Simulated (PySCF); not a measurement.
How long does B3LYP take for YbNH2O?

YbNH2O has 5 atoms, and is taken here as neutral and with spin multiplicity 1. A run at the B3LYP level (71 basis functions) needed 2.0 s in PySCF, on 2 threads of an Arm Neoverse V2, building on an earlier run.

Neighbour distances: Yb–O 2.01 Å, Yb–N 1.91 Å, O–H 0.97 Å, N–H 1.03 Å. Single points with forces, computed with PySCF 2.14.0. Settings: Yb lcecp-1-SVP with ECP59, N def2-SVP, O def2-SVP, H def2-SVP (71 functions); density fitting; 13 f electrons in the core, outside the multiplicity; started from an earlier run. Each one ran with 2 threads of an Arm Neoverse V2.

Method     Energy (hartree)  HOMO–LUMO gap (eV)  Dipole (D)  Wall time
TPSS       −170.52391        1.52                4.26        3.2 s
r²SCAN     −170.45697        1.85                4.47        3.1 s
B3LYP      −170.52589        2.52                4.43        2.0 s
CAM-B3LYP  −170.42297        4.90                4.85        2.7 s

No ratio to TPSS is drawn for B3LYP or CAM-B3LYP, because of a start from an earlier run.

The B3LYP run was launched with:
    OMP_NUM_THREADS=2 python run.py

Times are wall-clock times, each measured once on a host shared with other jobs, which makes it rough. The results hold for the settings shown, and need not be converged.
